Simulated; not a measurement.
# Al32As31O at 4 levels of theory: results, times and hardware

The system is a supercell of composition Al32As31O. A run at the HSE06 level (64 atoms, 1×1×1 shifted k mesh) took 44 s, on one NVIDIA GB200 GPU and 8 threads of an Arm Neoverse V2. Every run below took under five minutes.

Cell: 64 atoms, edges of 11.348 Å, angles of 90°, 22.83 Å³ per atom. Single points with forces, populations and analysis of states, computed with an electronic-structure code. Settings: plane waves to 420 eV with PAW; a 1×1×1 shifted k mesh; spin-polarised; symmetry off.

| Method | Gap (eV) | Largest force (eV/Å) | Net moment (μB) | Wall time | Hardware |
| --- | --- | --- | --- | --- | --- |
| LDA | 0.12 | 0.052 | 0.99 | 6.4 s | 1 × NVIDIA H100 + 2 threads, AMD EPYC 7R13 (Zen 3) |
| PBE | 0.22 | 0.035 | 1.00 | 6.6 s | 1 × NVIDIA H100 + 2 threads, AMD EPYC 7R13 (Zen 3) |
| HSE06 | 0.58 | 0.074 | 1.00 | 44 s | 1 × NVIDIA GB200 + 8 threads, Arm Neoverse V2 |
| PBE0 | 1.23 | 0.078 | 1.00 | 1.9 min | 1 × NVIDIA H100 + 2 threads, AMD EPYC 7R13 (Zen 3) |

No ratio to PBE is drawn for HSE06 or PBE0, because of different hardware or searches for a lower state. The gap is 0.36 eV wider with HSE06 than with PBE.

The HSE06 run was launched with `dft run in.yaml --threads 8 --pin off --max-ram 118750MiB --runs-dir r --events-out ev --progress --plain --backend cuda --devices 0, --max-vram 170GiB`.

Times are wall-clock times, each measured once on a host shared with other jobs, which makes it rough. Other jobs may have used the GPU too. The program was a development build of December 2026, and later builds may differ in speed. With spin, its times can include a search for a lower state. Gaps lie between the cell's highest filled and lowest empty level on the k mesh. The results hold for the settings shown, and need not be converged.
